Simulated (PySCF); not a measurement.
How long does PBE0 take for C2H4AlBrF?

C2H4AlBrF (SMILES FC=[CH][AlH2-][Br]) has 9 atoms, and is taken here with a charge of −1 and with spin multiplicity 1. A run at the PBE0/def2-SVP level (112 basis functions) took 46 s in PySCF, on 1 thread of an Arm Neoverse V2. Every run below took under a minute.

Neighbour distances include: Al–Br 2.31 Å, Al–C 2.04 Å, C–F 1.37 Å, C–C 1.32 Å. Single points with forces, computed with PySCF 2.14.0. Each run used 1 thread of an Arm Neoverse V2.

Method  Basis                     Energy (hartree)  HOMO–LUMO gap (eV)  Wall time  Notes
SVWN5   cc-pVDZ (107 functions)   −2989.12935       4.63                34 s
HF      def2-SVP (112 functions)  −2991.38024       13.68               9.9 s
B3LYP   6-31G* (107 functions)    −2994.86438       6.87                50 s       Cartesian functions
PBE0    def2-SVP (112 functions)  −2994.00548       6.94                46 s

At the same numerical settings on the same kind of machine, PBE0/def2-SVP took about 4.7 times as long as HF/def2-SVP. No ratio to HF/def2-SVP is drawn for B3LYP/6-31G*, since the runs differ in settings.

The PBE0/def2-SVP run was launched with:
    OMP_NUM_THREADS=1 python run.py

Each time is the wall time of a single run on a shared host, where other jobs can slow it. Results belong to these settings; their convergence is not shown here.
